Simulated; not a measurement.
# Mg4S4 at 9 levels of theory: results, times and hardware

Mg4S4 has 8 atoms, and is taken here as neutral and with spin multiplicity 1. A run at the CCSD(T)/def2-SVP level (144 basis functions) took 44 s, on 4 threads of an Arm Neoverse V1, building on an earlier run. Every run below took under a minute.

Neighbour distances: Mg–S 2.45 Å, Mg–Mg 2.98 Å. Single points, computed with an electronic-structure code. Settings: no search from other starts. Hardware for each run: 4 threads of an Arm Neoverse V1.

| Method | Basis | Energy (hartree) | Correlation energy (hartree) | HOMO–LUMO gap (eV) | Wall time | Notes |
| --- | --- | --- | --- | --- | --- | --- |
| PBE-D4 | def2-TZVP (276 functions) | −2392.42393 | – | 2.83 | 7.0 s | started from an earlier run; also forces |
| r²SCAN-D4 | def2-TZVP (276 functions) | −2393.39640 | – | 3.44 | 14 s | started from an earlier run |
| HF | 6-31G (104 functions) | −2388.77675 | – | 9.09 | 0.95 s |  |
| CAM-B3LYP-D4 | def2-TZVP (276 functions) | −2393.62917 | – | 6.47 | 13 s | started from an earlier run |
| HSE06-D4 | def2-TZVP (276 functions) | −2392.58114 | – | 3.82 | 12 s | started from an earlier run |
| PBE0-D4 | def2-TZVP (276 functions) | −2392.63208 | – | 4.55 | 14 s | started from an earlier run |
| MP2 | def2-TZVP (276 functions) | −2390.52639 | −1.46513 | – | 9.0 s | 24 frozen orbitals; started from an earlier run |
| RPA@PBE | def2-TZVP (276 functions) | −2391.27201 | −2.29540 | – | 14 s | 24 frozen orbitals; started from an earlier run |
| CCSD(T) | def2-SVP (144 functions) | −2388.95184 | −0.71363 | – | 44 s | 24 frozen orbitals; started from an earlier run |

No ratio to PBE-D4/def2-TZVP is drawn for the higher levels, since the runs differ in settings.

The CCSD(T)/def2-SVP run was launched with `dft run in.yaml --threads 4 --pin off --events-out ev --progress --plain --max-ram 4787MiB`.

Times are wall-clock times, each measured once on a shared host, where other jobs can slow it. The times of the program are those of a development build of December 2026. Results belong to these settings; their convergence is not shown here.
